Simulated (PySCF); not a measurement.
# The cost of calculations on C5H15P2

C5H15P2 (SMILES C[PH+](P)C(C)(C)C) has 22 atoms, and is taken here with a charge of +1 and with spin multiplicity 1. An NMR calculation at the PBE0/pcSseg-1 level (208 basis functions) took 58 s in PySCF, on 1 thread of an Arm Neoverse N1. Every run below took under five minutes.

Neighbour distances include: P–P 2.20 Å, C–P 1.80 to 1.85 Å, C–C 1.53 Å, P–H 1.42 to 1.43 Å. NMR calculations, run with PySCF 2.14.0 (with in-house routines). Settings: pcSseg-1 (208 functions); density fitting. Hardware for each run: 1 thread of an Arm Neoverse N1.
- PBE0 (continuum solvent, cyclohexane): 58 s; mean C shielding 161.8 ppm, mean H shielding 29.19 ppm, HOMO–LUMO gap 7.76 eV
- ωB97X-D: 75 s; mean C shielding 162.0 ppm, mean H shielding 29.34 ppm, HOMO–LUMO gap 11.33 eV

No ratio is drawn from the two times, since the runs differ in settings.

Times are wall-clock times, each measured once on a host shared with other jobs, which makes it rough. Results belong to these settings; their convergence is not shown here.
